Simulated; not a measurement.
C8H24N4Ti: results and run times by method

C8H24N4Ti has 37 atoms, and is taken here as neutral and with spin multiplicity 3, which need not be its ground state. A run at the PBE0-D4/def2-TZVP level (561 basis functions) took 16 s, on one NVIDIA H100 GPU and 2 threads of an AMD EPYC 7R13 (Zen 3). Every run below took under a minute.

Neighbour distances: Ti–N 1.91 Å, Ti–C 2.88 Å, C–N 1.44 to 1.45 Å, C–H 1.10 to 1.11 Å. Single points, computed with an electronic-structure code. Settings: def2-TZVP (561 functions); unrestricted; no search from other starts; density fitting. Each one ran with one NVIDIA H100 GPU and 2 threads of an AMD EPYC 7R13 (Zen 3).

Method     Energy (hartree)  Wall time  Notes
PBE-D4     −1387.04903       6.0 s      started from an earlier run
r²SCAN-D4  −1387.60237       10 s       started from an earlier run
PBE0-D4    −1387.10668       16 s

No ratio to PBE-D4 is drawn for r²SCAN-D4 or PBE0-D4, because of different settings or a start from an earlier run.

The PBE0-D4 run was launched with:
    dft run in.yaml --threads 2 --pin off --events-out ev --progress --plain --max-ram 22528MiB --backend cuda --devices 0, --max-vram 18GiB

Times are wall-clock times, each measured once on a host shared with other jobs, which makes it rough. Other jobs may have used the GPU too. The times of the program are those of a development build of December 2026. The results hold for the settings shown, and need not be converged.
